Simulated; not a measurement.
# Timings for CH3GaN: r²SCAN, CCSD(T) and more

CH3GaN (SMILES C[N][Ga]) has 6 atoms, and is taken here as neutral and with spin multiplicity 2. A run at the CCSD(T)/def2-SVP level (75 basis functions) finished in 21 s, on 1 thread of an Arm Neoverse V2. Every run below took under a minute.

Neighbour distances: Ga–N 1.86 Å, C–N 1.40 Å, C–H 1.11 Å. Single points, computed with an electronic-structure code. Settings: unrestricted. Hardware for each run: 1 thread of an Arm Neoverse V2.
- PBE0 (def2-TZVPD, 155 functions; also forces): 30 s; energy −2019.12066 hartree, dipole 1.00 D
- MP2 (def2-TZVPP, 152 functions; 11 frozen orbitals): 37 s; energy −2017.84827 hartree, correlation energy −0.54414 hartree
- CCSD(T) (def2-SVP, 75 functions; 11 frozen orbitals): 21 s; energy −2017.45628 hartree, correlation energy −0.50995 hartree

No ratio to PBE0/def2-TZVPD is drawn for MP2/def2-TZVPP or CCSD(T)/def2-SVP, since the runs differ in settings.

Another geometry was used too. Neighbour distances: Ga–N 1.86 Å, C–N 1.40 Å, C–H 1.10 Å. Single point, run with an electronic-structure code. Settings: def2-SVP (75 functions); unrestricted; no search from other starts. r²SCAN-D4 took 53 s on 1 thread of an Arm Neoverse V2. Result: energy −2019.06878 hartree.

The CCSD(T)/def2-SVP run was launched with `dft run input.yaml --threads 1 --pin off --max-ram 2610MiB --events-out events.jsonl --progress --plain --runs-dir runs`.

Each time is the wall time of a single run on a shared host, where other jobs can slow it. The program was a development build of December 2026, and later builds may differ in speed. Unless noted, its times include a search for a lower state from other starts. The results hold for the settings shown, and need not be converged.
